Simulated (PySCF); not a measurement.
# How long does CCSD(T) take for TiNH3I4?

TiNH3I4 has 9 atoms, and is taken here as neutral and with spin multiplicity 1. A run at the CCSD(T)/def2-SVP level (164 basis functions) needed 20 min in PySCF, on 4 threads of an Intel Xeon Platinum 8488C (Sapphire Rapids).

Neighbour distances: Ti–I 2.57 to 2.59 Å, Ti–N 2.29 Å, N–H 1.01 Å. Single points, computed with PySCF 2.14.0. Settings: density fitting; core potential. Hardware for each run: 4 threads of an Intel Xeon Platinum 8488C (Sapphire Rapids).

| Method | Basis | Energy (hartree) | Correlation energy (hartree) | HOMO–LUMO gap (eV) | Dipole (D) | Wall time | Notes |
| --- | --- | --- | --- | --- | --- | --- | --- |
| PBE-D4 | def2-TZVPP (337 functions) | −2096.84980 | – | 1.92 | 3.99 | 94 s |  |
| SVWN5 | def2-TZVPP (337 functions) | −2093.07450 | – | 1.87 | 4.02 | 74 s |  |
| B3LYP-D4 | def2-TZVPP (337 functions) | −2097.57418 | – | 3.29 | 4.18 | 67 s |  |
| PBE0-D4 | def2-TZVPP (337 functions) | −2096.95199 | – | 3.70 | 4.24 | 75 s |  |
| ωB97M-V | def2-TZVPP (337 functions) | −2096.98356 | – | 7.59 | 4.37 | 3.9 min |  |
| PBE-QIDH | def2-TZVPP (337 functions) | −2096.22441 | – | – | – | 70 s | 22 frozen orbitals |
| MP2 | def2-TZVPP (337 functions) | −2094.21057 | −2.71259 | – | – | 32 s | 22 frozen orbitals |
| CCSD(T) | def2-SVP (164 functions) | −2092.35647 | −1.08576 | – | – | 20 min | 22 frozen orbitals |

At the same numerical settings on the same kind of machine, ωB97M-V/def2-TZVPP took about 2.5 times as long as PBE-D4/def2-TZVPP, PBE-QIDH/def2-TZVPP about 0.74 times and MP2/def2-TZVPP about 0.34 times. A ratio under one can come from fewer iterations or a quieter host. No ratio to PBE-D4/def2-TZVPP is drawn for CCSD(T)/def2-SVP, since the runs differ in settings.

The CCSD(T)/def2-SVP run was launched with `python input.py`.

Each time is the wall time of a single run on a host shared with other jobs, which makes it rough. Results belong to these settings; their convergence is not shown here.
